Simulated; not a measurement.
How long does CCSD(T) take for GeH5SBr?

GeH5SBr has 8 atoms, and is taken here as neutral and with spin multiplicity 1. A run at the CCSD(T)/def2-TZVPP level (208 basis functions) needed 2.1 min, on 4 threads of an Arm Neoverse V1.

Neighbour distances: Ge–Br 2.75 Å, Ge–S 2.54 Å, Ge–H 1.53 to 1.56 Å, S–H 1.34 to 1.40 Å. The geometry comes from a search for a transition state. Single points, run with an electronic-structure code. Each run used 4 threads of an Arm Neoverse V1.

Method     Basis                       Energy (hartree)  Correlation energy (hartree)  HOMO–LUMO gap (eV)  Wall time  Notes
LDA        def2-TZVPP (208 functions)  −5044.21845       –                             –                   1.1 s
PBE-D4     def2-TZVPP (208 functions)  −5051.47591       –                             –                   1.8 s
B97M-V     def2-TZVPP (208 functions)  −5051.39718       –                             –                   12 s
r²SCAN-D4  def2-TZVPP (208 functions)  −5052.29874       –                             –                   4.2 s
HF         STO-3G (50 functions)       −4992.43324       –                             –                   0.25 s
B3LYP-D4   def2-TZVPP (208 functions)  −5052.45867       –                             –                   4.1 s
PBE0-D4    def2-TZVPP (208 functions)  −5051.65210       –                             4.99                5.5 s
ωB97M-V    def2-TZVPP (208 functions)  −5052.04395       –                             –                   8.0 s
PBE-QIDH   def2-TZVPP (208 functions)  −5050.92227       –                             –                   6.0 s      23 frozen orbitals
MP2        def2-QZVPP (398 functions)  −5049.65575       −1.35045                      –                   32 s       23 frozen orbitals
RPA@PBE    def2-TZVPP (208 functions)  −5049.35433       −1.21885                      –                   7.0 s      23 frozen orbitals
CCSD(T)    def2-TZVPP (208 functions)  −5049.01940       −0.81757                      –                   2.1 min    23 frozen orbitals

At the same numerical settings on the same kind of machine, PBE-QIDH/def2-TZVPP took about 3.4 times as long as PBE-D4/def2-TZVPP, RPA@PBE/def2-TZVPP about 4.0 times and CCSD(T)/def2-TZVPP about 70 times. No ratio to PBE-D4/def2-TZVPP is drawn for MP2/def2-QZVPP, since the runs differ in settings.

The CCSD(T)/def2-TZVPP run was launched with:
    dft run in.yaml --threads 4 --pin off --events-out ev --progress --plain --max-ram 9574MiB

Times are wall-clock times, each measured once on a shared host, where other jobs can slow it. The program was a development build of December 2026, and later builds may differ in speed. Unless noted, its times include a search for a lower state from other starts. Results belong to these settings; their convergence is not shown here.
